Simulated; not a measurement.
# C3H4BLi at 2 levels of theory: results, times and hardware

C3H4BLi has 9 atoms, and is taken here as neutral and with spin multiplicity 1. A run at the r²SCAN-D4/def2-SVP level (85 basis functions) finished in 4.2 s, on 2 threads of an AMD EPYC (Zen 3). Every run below took under ten seconds.

Neighbour distances include: C–C 1.26 to 1.32 Å, B–C 1.47 Å, Li–C 2.01 Å, Li–B 2.19 Å. Single points, computed with an electronic-structure code. Hardware for each run: 2 threads of an AMD EPYC (Zen 3).
- r²SCAN-D4 (def2-SVP, 85 functions; no search from other starts): 4.2 s; energy −148.81717 hartree
- HF (STO-3G, 29 functions): 0.81 s; energy −146.10524 hartree

No ratio is drawn from the two times, since the runs differ in settings.

The r²SCAN-D4/def2-SVP run was launched with `dft run input.yaml --threads 2 --pin off --max-ram 4350MiB --events-out events.jsonl --progress --plain --runs-dir runs`.

Times are wall-clock times, each measured once on a shared host, where other jobs can slow it. The times of the program are those of a development build of December 2026. Unless noted, its times include a search for a lower state from other starts. Results belong to these settings; their convergence is not shown here.
